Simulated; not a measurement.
# BaI: results and run times by method

BaI (SMILES [I][Ba]) has 2 atoms, and is taken here as neutral and with spin multiplicity 2. A geometry optimisation at the B2PLYP/def2-TZVPP level (90 basis functions) finished in 33 s, on 2 threads of an Arm Neoverse V2. Every run below took under five minutes.

Neighbour distances at the start: Ba–I 3.08 Å. Geometry optimisations, computed with an electronic-structure code. Settings: def2-TZVPP (90 functions); unrestricted; core potential. Each one ran with 2 threads of an Arm Neoverse V2.
- r²SCAN-D4: 38 s; energy −323.38780 hartree, dipole 5.95 D
- B3LYP-D4: 11 s; energy −323.37464 hartree, dipole 6.05 D
- B2PLYP (4 frozen orbitals): 33 s; energy −323.00551 hartree

No ratio to r²SCAN-D4 is drawn for B3LYP-D4 or B2PLYP, because of possibly different numbers of steps.

Neighbour distances at the start: Ba–I 3.11 Å. Geometry optimisations, run with an electronic-structure code. Settings: def2-SVP (56 functions); unrestricted; core potential. Hardware for each run: 1 thread of an Intel Xeon at 2.5 GHz (Skylake/Cascade Lake).
- PBE-D4: 89 s; energy −323.23135 hartree, dipole 5.58 D
- HF: 24 s; energy −321.83304 hartree, dipole 6.39 D

No ratio is drawn from the two times, because of possibly different numbers of steps.

The B2PLYP/def2-TZVPP run was launched with `dft run input.yaml --threads 2 --pin off --max-ram 5120MiB --backend cpu --events-out ev --progress --plain --runs-dir out`.

Each time is the wall time of a single run on a host shared with other jobs, which makes it rough. The times of the program are those of a development build of December 2026. Unless noted, its times include a search for a lower state from other starts. Results belong to these settings; their convergence is not shown here.
